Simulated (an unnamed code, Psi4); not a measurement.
# Timings for C2H4Si: SVWN5, CCSD and more

C2H4Si (SMILES C=C[SiH]) has 7 atoms, and is taken here as neutral and with spin multiplicity 3, which need not be its ground state. A run at the CCSD/cc-pVDZ level (66 basis functions) needed 31 s in Psi4, on 1 thread of an AMD EPYC 7B13 (Zen 3).

Neighbour distances: Si–C 1.83 Å, C–C 1.35 Å, Si–H 1.46 Å, C–H 1.08 Å. Single points, computed with Psi4 1.11. Settings: unrestricted.
- SVWN5 (def2-SVP, 66 functions): 8.7 s on 1 thread of an Intel Xeon 6975P-C (Granite Rapids); energy −365.92410 hartree, dipole 0.42 D
- HF (def2-SVP, 66 functions; also forces): 2.2 s on 1 thread of an Intel Xeon 6975P-C (Granite Rapids); energy −366.75201 hartree, dipole 0.47 D
- B3LYP (def2-TZVP, 123 functions): 33 s on 1 thread of an Intel Xeon 6975P-C (Granite Rapids); energy −368.04485 hartree, dipole 0.43 D
- B2PLYP (def2-TZVP, 123 functions; 7 frozen orbitals; density fitting for correlation): 31 s on 1 thread of an Intel Xeon 6975P-C (Granite Rapids); energy −367.81809 hartree
- CCSD (cc-pVDZ, 66 functions; 7 frozen orbitals): 31 s on 1 thread of an AMD EPYC 7B13 (Zen 3); energy −367.27210 hartree, correlation energy −0.36654 hartree

No ratio to SVWN5/def2-SVP is drawn for B3LYP/def2-TZVP, B2PLYP/def2-TZVP or CCSD/cc-pVDZ, since the runs differ in hardware or settings. ⟨S²⟩ of the unrestricted determinant reaches 2.19, against 2.00 for a pure spin state. The T1 diagnostic reaches 0.049, so coupled cluster is less dependable here than usual. A busy host probably lengthened the run of CCSD/cc-pVDZ.

Another geometry was used too. Neighbour distances: Si–C 1.83 Å, C–C 1.35 Å, Si–H 1.46 Å, C–H 1.08 to 1.09 Å. Single point, run with the unnamed code. Settings: def2-SVP (66 functions); unrestricted; no search from other starts. r²SCAN-D4 result: energy −367.76287 hartree.

The CCSD/cc-pVDZ run was launched with `psi4 -n 1 c2h4si.dat c2h4si.out`.

Times are wall-clock times, each measured once on a host shared with other jobs, which makes it rough. The unnamed code was a development build of December 2026. Results belong to these settings; their convergence is not shown here.
